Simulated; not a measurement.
# The cost of calculations on C4Si2

C4Si2 has 6 atoms, and is taken here as neutral and with spin multiplicity 3, which need not be its ground state. A run at the PBE0-D4/def2-TZVP level (198 basis functions) took 4.4 s, on 4 threads of an Arm Neoverse V2. Every run below took under a minute.

Neighbour distances: Si–C 1.79 Å, C–C 1.27 to 1.33 Å. Single points, run with an electronic-structure code. Settings: def2-TZVP (198 functions); unrestricted; no search from other starts. Each run used 4 threads of an Arm Neoverse V2.

| Method | Energy (hartree) | Wall time | Notes |
| --- | --- | --- | --- |
| PBE-D4 | −730.79812 | 2.4 s | started from an earlier run |
| LC-ωPBE | −730.87628 | 45 s | started from an earlier run |
| PBE0-D4 | −730.82751 | 4.4 s |  |

No ratio to PBE-D4 is drawn for LC-ωPBE or PBE0-D4, because of different settings or a start from an earlier run. ⟨S²⟩ of the unrestricted determinant reaches 2.21, against 2.00 for a pure spin state.

The PBE0-D4 run was launched with `dft run in.yaml --threads 4 --pin off --events-out ev --progress --plain --max-ram 8704MiB`.

Each time is the wall time of a single run on a shared host, where other jobs can slow it. The program was a development build of December 2026, and later builds may differ in speed. Results belong to these settings; their convergence is not shown here.
